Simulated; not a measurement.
# How long does CCSD(T) take for C2H3Zn?

C2H3Zn (SMILES C=[CH][Zn]) has 6 atoms, and is taken here as neutral and with spin multiplicity 2. A run at the CCSD(T)/def2-SVP level (74 basis functions) took 21 s, on 1 thread of an Arm Neoverse V2. Every run below took under a minute.

Neighbour distances: Zn–C 2.01 Å, C–C 1.34 Å, C–H 1.10 Å. Single points, computed with an electronic-structure code. Settings: unrestricted. Each one ran with 1 thread of an Arm Neoverse V2.

| Method | Basis | Energy (hartree) | Correlation energy (hartree) | Dipole (D) | Wall time | Notes |
| --- | --- | --- | --- | --- | --- | --- |
| PBE0 | def2-TZVPD (152 functions) | −1857.01296 | – | 0.10 | 11 s | also forces |
| MP2 | def2-TZVPP (168 functions) | −1856.38334 | −1.13487 | – | 13 s | 7 frozen orbitals |
| CCSD(T) | def2-SVP (74 functions) | −1855.55265 | −0.63908 | – | 21 s | 7 frozen orbitals |

No ratio to PBE0/def2-TZVPD is drawn for MP2/def2-TZVPP or CCSD(T)/def2-SVP, since the runs differ in settings.

Another geometry was used too. Neighbour distances: Zn–C 2.17 Å, C–C 1.32 Å, C–H 1.08 to 1.09 Å. Single point, run with an electronic-structure code. Settings: def2-SVP (74 functions); unrestricted; no search from other starts. r²SCAN-D4 took 3.6 s on 1 thread of an Arm Neoverse V2. Result: energy −1856.94118 hartree.

The CCSD(T)/def2-SVP run was launched with `dft run input.yaml --threads 1 --pin off --max-ram 2610MiB --events-out events.jsonl --progress --plain --runs-dir runs`.

Each time is the wall time of a single run on a shared host, where other jobs can slow it. The times of the program are those of a development build of December 2026. Unless noted, its times include a search for a lower state from other starts. The results hold for the settings shown, and need not be converged.
